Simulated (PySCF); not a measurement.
What KT3 and PBE0 cost for C5H16OPSi2

C5H16OPSi2 (SMILES C=CC[Si](C)(C)O[SiH2][PH3+]) has 25 atoms, and is taken here with a charge of +1 and with spin multiplicity 1. A run at the PBE0/def2-SVP level (218 basis functions) finished in 18 s in PySCF, on 1 thread of an AMD EPYC 7B13 (Zen 3). Every run below took under a minute.

Neighbour distances include: Si–P 2.46 Å, Si–O 1.58 to 1.70 Å, Si–C 1.89 to 1.93 Å, C–C 1.33 to 1.48 Å. Single point, run with PySCF 2.14.0 (with in-house routines). Settings: def2-SVP (218 functions); density fitting. PBE0 took 18 s on 1 thread of an AMD EPYC 7B13 (Zen 3). Result: energy −1194.37079 hartree, HOMO–LUMO gap 6.40 eV.

The geometry is the same as above. NMR calculation, computed with PySCF 2.14.0 (with in-house routines). Settings: 6-31G* (170 functions); density fitting. KT3 took 59 s on 1 thread of an AMD EPYC 7B13 (Zen 3). Result: mean C shielding 138.5 ppm, mean H shielding 29.47 ppm, HOMO–LUMO gap 4.44 eV.

Each time is the wall time of a single run on a shared host, where other jobs can slow it. The results hold for the settings shown, and need not be converged.
